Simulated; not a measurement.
# Timings for CH5O3Sn: PBE, MP2 and more

CH5O3Sn has 10 atoms, and is taken here as neutral and with spin multiplicity 2. A run at the MP2/def2-SVP level (107 basis functions) took 5.1 s, on 1 thread of an AMD EPYC 7R43 (Zen 3).

Neighbour distances: Sn–O 1.99 to 2.00 Å, Sn–C 2.11 Å, O–H 0.97 Å, C–H 1.09 Å. Single points, computed with an electronic-structure code. Settings: def2-SVP (107 functions); unrestricted; core potential. Hardware for each run: 1 thread of an AMD EPYC 7R43 (Zen 3).

| Method | Energy (hartree) | Correlation energy (hartree) | Wall time | Notes |
| --- | --- | --- | --- | --- |
| PBE | −480.54552 | – | 5.4 s |  |
| SVWN5 | −478.51096 | – | 2.8 s |  |
| r²SCAN | −480.78981 | – | 13 s |  |
| HF | −478.48647 | – | 4.5 s |  |
| B3LYP | −480.91093 | – | 8.7 s |  |
| PBE0-D4 | −480.56435 | – | 9.3 s |  |
| ωB97M-V | −480.69678 | – | 33 s |  |
| B2PLYP | −480.32714 | – | 9.9 s | 8 frozen orbitals |
| MP2 | −479.28297 | −0.79650 | 5.1 s | 8 frozen orbitals |

No ratio to PBE is drawn for the higher levels, because of different settings or searches for a lower state.

The MP2 run was launched with `dft run input.yaml --threads 1 --pin off --max-ram 3480MiB --events-out events.jsonl --progress --plain --runs-dir runs`.

Each time is the wall time of a single run on a host shared with other jobs, which makes it rough. The program was a development build of December 2026, and later builds may differ in speed. Unless noted, its times include a search for a lower state from other starts. The results hold for the settings shown, and need not be converged.
